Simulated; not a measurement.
GaNHSeCl at 4 levels of theory: results, times and hardware

GaNHSeCl has 5 atoms, and is taken here as neutral and with spin multiplicity 1. A run at the CCSD(T)/def2-SVP level (101 basis functions) needed 8.1 s, on 1 thread of an AMD EPYC 9R45 (Zen 5).

Neighbour distances include: Ga–Se 2.97 Å, Se–Cl 2.28 Å, N–Se 1.80 Å, Ga–N 1.96 Å. Single points, computed with an electronic-structure code. Each one ran with 1 thread of an AMD EPYC 9R45 (Zen 5).

Method   Basis                       Energy (hartree)  Correlation energy (hartree)  HOMO–LUMO gap (eV)  Dipole (D)  Wall time  Notes
PBE0     def2-TZVPD (203 functions)  −4841.27331       –                             4.58                3.08        7.5 s      also forces
MP2      def2-TZVPP (183 functions)  −4838.54426       −0.87387                      –                   –           4.5 s      24 frozen orbitals
CCSD(T)  def2-SVP (101 functions)    −4837.65887       −0.76672                      –                   –           8.1 s      24 frozen orbitals

No ratio to PBE0/def2-TZVPD is drawn for MP2/def2-TZVPP or CCSD(T)/def2-SVP, since the runs differ in settings.

Another geometry was used too. Neighbour distances include: Ga–Se 2.74 Å, Se–Cl 2.21 Å, N–Se 1.78 Å, Ga–N 1.99 Å. Single point, computed with an electronic-structure code. Settings: def2-SVP (101 functions); no search from other starts. r²SCAN-D4 took 1.4 s on 1 thread of an AMD EPYC 9R45 (Zen 5). Result: energy −4841.17992 hartree, HOMO–LUMO gap 3.40 eV.

The CCSD(T)/def2-SVP run was launched with:
    dft run input.yaml --threads 1 --pin off --max-ram 2610MiB --events-out events.jsonl --progress --plain --runs-dir runs

Times are wall-clock times, each measured once on a shared host, where other jobs can slow it. The times of the program are those of a development build of December 2026. Unless noted, its times include a search for a lower state from other starts. The results hold for the settings shown, and need not be converged.
